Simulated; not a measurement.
# What HF and r²SCAN cost for Ga2H3OF

Ga2H3OF has 7 atoms, and is taken here as neutral and with spin multiplicity 1. A run at the r²SCAN-D4/def2-SVP level (107 basis functions) took 0.88 s, on 2 threads of an Intel Xeon 6975P-C (Granite Rapids). Every run below took under ten seconds.

Neighbour distances: Ga–F 1.88 Å, Ga–O 1.71 Å, Ga–H 1.53 to 1.54 Å, O–H 0.95 Å. No bond of normal length joins GaF and GaH3O, which come within 2.27 Å. Single points, run with an electronic-structure code. Each run used 2 threads of an Intel Xeon 6975P-C (Granite Rapids).

| Method | Basis | Energy (hartree) | HOMO–LUMO gap (eV) | Wall time | Notes |
| --- | --- | --- | --- | --- | --- |
| r²SCAN-D4 | def2-SVP (107 functions) | −4025.91564 | 2.98 | 0.88 s | no search from other starts |
| HF | STO-3G (49 functions) | −3975.34056 | – | 2.2 s |  |

No cost ratio is given, since the runs differ in settings.

The r²SCAN-D4/def2-SVP run was launched with `dft run input.yaml --threads 2 --pin off --max-ram 4350MiB --events-out events.jsonl --progress --plain --runs-dir runs`.

Each time is the wall time of a single run on a shared host, where other jobs can slow it. The times of the program are those of a development build of December 2026. Unless noted, its times include a search for a lower state from other starts. Results belong to these settings; their convergence is not shown here.
